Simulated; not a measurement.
# The cost of calculations on SiAsH

SiAsH has 3 atoms, and is taken here with a charge of +1 and with spin multiplicity 2. A run at the CCSDTQ/cc-pVDZ level (50 basis functions) took 42 s, on one NVIDIA H100 GPU and 2 threads of an AMD EPYC 7R13 (Zen 3). Every run below took under five minutes.

Neighbour distances: Si–As 2.20 Å, Si–H 1.51 Å. Single points, computed with an electronic-structure code.

| Method | Basis | Energy (hartree) | Correlation energy (hartree) | Wall time | Hardware | Notes |
| --- | --- | --- | --- | --- | --- | --- |
| PBE | cc-pVTZ (91 functions) | −2525.15021 | – | 12 s | 1 thread, AMD EPYC 7R13 (Zen 3) | unrestricted |
| r²SCAN | cc-pVTZ (91 functions) | −2525.59300 | – | 34 s | 1 thread, AMD EPYC 7R13 (Zen 3) | unrestricted |
| HF | cc-pVTZ (91 functions) | −2523.43873 | – | 12 s | 1 thread, AMD EPYC 7R13 (Zen 3) | unrestricted |
| B3LYP | cc-pVTZ (91 functions) | −2525.69385 | – | 18 s | 1 thread, AMD EPYC 7R13 (Zen 3) | unrestricted |
| PBE0 | cc-pVTZ (91 functions) | −2525.23624 | – | 17 s | 1 thread, AMD EPYC 7R13 (Zen 3) | unrestricted |
| ωB97M-V | cc-pVTZ (91 functions) | −2525.48506 | – | 51 s | 1 thread, AMD EPYC 7R13 (Zen 3) | unrestricted |
| B2PLYP | cc-pVTZ (91 functions) | −2525.09721 | – | 29 s | 1 thread, AMD EPYC 7R13 (Zen 3) | 19 frozen orbitals; unrestricted |
| RPA@PBE | cc-pVTZ (91 functions) | −2523.76168 | −0.37956 | 16 s | 1 thread, AMD EPYC 7R13 (Zen 3) | 19 frozen orbitals; unrestricted |
| CCSD(T) | cc-pVTZ (91 functions) | −2523.64512 | −0.20638 | 66 s | 1 thread, AMD EPYC 7R13 (Zen 3) | 19 frozen orbitals; unrestricted |
| CCSDT(Q) | cc-pVTZ (91 functions) | −2523.65128 | −0.24624 | 24 s | 1 × NVIDIA H100 + 2 threads, AMD EPYC 7R13 (Zen 3) | 19 frozen orbitals; restricted open-shell |
| CCSDTQ | cc-pVDZ (50 functions) | −2523.52912 | −0.20742 | 42 s | 1 × NVIDIA H100 + 2 threads, AMD EPYC 7R13 (Zen 3) | 19 frozen orbitals; restricted open-shell |

No ratio to PBE/cc-pVTZ is drawn for the higher levels, because of different hardware or settings or searches for a lower state. ⟨S²⟩ of the unrestricted determinant reaches 1.60, against 0.75 for a pure spin state. The T1 diagnostic reaches 0.071, so coupled cluster is less dependable here than usual.

The CCSDTQ/cc-pVDZ run was launched with `dft run in.yaml --threads 2 --pin off --events-out ev --progress --plain --max-ram 24576MiB --backend cuda --devices 0, --max-vram 18GiB`.

Times are wall-clock times, each measured once on a shared host, where other jobs can slow it. Other jobs may have used the GPU too. The program was a development build of December 2026, and later builds may differ in speed. Unless noted, its times include a search for a lower state from other starts. The results hold for the settings shown, and need not be converged.
